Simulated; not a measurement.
What HF and r²SCAN cost for C2HF3Ti

C2HF3Ti has 7 atoms, and is taken here as neutral and with spin multiplicity 3, which need not be its ground state. A run at the r²SCAN-D4/def2-SVP level (106 basis functions) finished in 2.4 s, on 2 threads of an Intel Xeon 6975P-C (Granite Rapids). Every run below took under ten seconds.

Neighbour distances include: Ti–F 1.73 Å, Ti–C 2.10 to 2.15 Å, C–F 1.32 Å, C–C 1.28 Å. Single points, computed with an electronic-structure code. Settings: unrestricted. Hardware for each run: 2 threads of an Intel Xeon 6975P-C (Granite Rapids).

Method     Basis                     Energy (hartree)  Wall time  Notes
r²SCAN-D4  def2-SVP (106 functions)  −1225.14483       2.4 s      no search from other starts
HF         STO-3G (44 functions)     −1209.33412       1.0 s

No cost ratio is given, since the runs differ in settings. ⟨S²⟩ of the unrestricted determinant reaches 2.23, against 2.00 for a pure spin state.

The r²SCAN-D4/def2-SVP run was launched with:
    dft run input.yaml --threads 2 --pin off --max-ram 5220MiB --events-out events.jsonl --progress --plain --runs-dir runs

Times are wall-clock times, each measured once on a host shared with other jobs, which makes it rough. The times of the program are those of a development build of December 2026. Unless noted, its times include a search for a lower state from other starts. Results belong to these settings; their convergence is not shown here.
